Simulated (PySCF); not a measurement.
# Timings for C7H11Hg: revPBE and TPSSh

C7H11Hg has 19 atoms, and is taken here with a charge of −1 and with spin multiplicity 1. A run at the TPSSh level (185 basis functions) took 65 s in PySCF, on 4 threads of an Intel Xeon at 2.5 GHz (Skylake/Cascade Lake), building on an earlier run. Every run below took under five minutes.

Neighbour distances: Hg–C 2.12 Å, C–C 1.41 to 1.42 Å, C–H 1.09 to 1.10 Å. No bond of normal length joins C2H6Hg and C5H5, which come within 2.49 Å. Single points with forces, run with PySCF 2.14.0. Settings: Hg def2-SVP with ECP60, C def2-SVP, H def2-SVP (185 functions); density fitting; started from an earlier run. Hardware for each run: 4 threads of an Intel Xeon at 2.5 GHz (Skylake/Cascade Lake).

| Method | Energy (hartree) | HOMO–LUMO gap (eV) | Wall time |
| --- | --- | --- | --- |
| revPBE | −426.61905 | 3.16 | 46 s |
| TPSSh | −426.60347 | 3.94 | 65 s |

No ratio is drawn from the two times, because of a start from an earlier run. The highest filled level lies above zero in at least one run, where the extra charge is then held only by the finite basis.

The TPSSh run was launched with `OMP_NUM_THREADS=4 python run.py`.

Each time is the wall time of a single run on a host shared with other jobs, which makes it rough. Results belong to these settings; their convergence is not shown here.
